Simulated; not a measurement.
# C5H3BrN2O: results and run times by method

C5H3BrN2O (SMILES O=Cc1ncc(Br)cn1) has 12 atoms, and is taken here as neutral and with spin multiplicity 1. A run at the CCSD(T)/def2-SVP level (159 basis functions) took 3.8 min, on 2 threads of an Intel Xeon at 2.5 GHz (Skylake/Cascade Lake). Every run below took under five minutes.

Neighbour distances include: C–Br 1.89 Å, C–O 1.20 Å, C–N 1.33 to 1.34 Å, C–C 1.40 to 1.51 Å. Single points, computed with an electronic-structure code. Hardware for each run: 2 threads of an Intel Xeon at 2.5 GHz (Skylake/Cascade Lake).
- MP2 (def2-TZVPP, 338 functions; 17 frozen orbitals): 66 s; energy −2949.03766 hartree, correlation energy −1.65941 hartree
- CCSD(T) (def2-SVP, 159 functions; 17 frozen orbitals): 3.8 min; energy −2948.07426 hartree, correlation energy −1.44093 hartree

No ratio is drawn from the two times, since the runs differ in settings.

Another geometry was used too. Neighbour distances include: C–Br 1.89 Å, C–O 1.20 Å, C–N 1.31 to 1.33 Å, C–C 1.39 to 1.49 Å. Single point, run with an electronic-structure code. Settings: def2-SVP (159 functions); no search from other starts. r²SCAN-D4 took 8.1 s on 2 threads of an Intel Xeon at 2.5 GHz (Skylake/Cascade Lake). Result: energy −2950.39191 hartree, HOMO–LUMO gap 2.95 eV.

The CCSD(T)/def2-SVP run was launched with `dft run input.yaml --threads 2 --pin off --max-ram 5220MiB --events-out events.jsonl --progress --plain --runs-dir runs`.

Each time is the wall time of a single run on a shared host, where other jobs can slow it. The program was a development build of December 2026, and later builds may differ in speed. Unless noted, its times include a search for a lower state from other starts. Results belong to these settings; their convergence is not shown here.
